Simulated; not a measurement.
# The cost of calculations on CsPbCl3

The system is a periodic cell of composition CsPbCl3. A run at the HSE06 level (40 atoms, 1×1×1 k mesh) took 43 s, on one NVIDIA H100 GPU and 2 threads of an AMD EPYC 7R13 (Zen 3). Every run below took under a minute.

Cell: 40 atoms, space group Pm-3m, edges of 11.226 Å, angles of 90°, 35.36 Å³ per atom. Single points with forces, populations and analysis of states, run with an electronic-structure code. Settings: a 1×1×1 k mesh; no spin polarisation.
- r²SCAN (plane waves to 500 eV with PAW; also fields on a grid): 46 s on 2 threads of an AMD EPYC 7R13 (Zen 3); gap 2.29 eV
- HSE06 (plane waves to 420 eV with PAW): 43 s on one NVIDIA H100 GPU and 2 threads of an AMD EPYC 7R13 (Zen 3); gap 2.70 eV

No cost ratio is given, since the runs differ in hardware and settings.

The HSE06 run was launched with `dft run in.yaml --threads 2 --pin off --max-ram 20900MiB --runs-dir r --events-out ev --progress --plain --backend cuda --devices 0, --max-vram 18GiB`.

Times are wall-clock times, each measured once on a host shared with other jobs, which makes it rough. Other jobs may have used the GPU too. The times of the program are those of a development build of December 2026. Gaps are read on the k mesh, which can miss the band edges. Results belong to these settings; their convergence is not shown here.
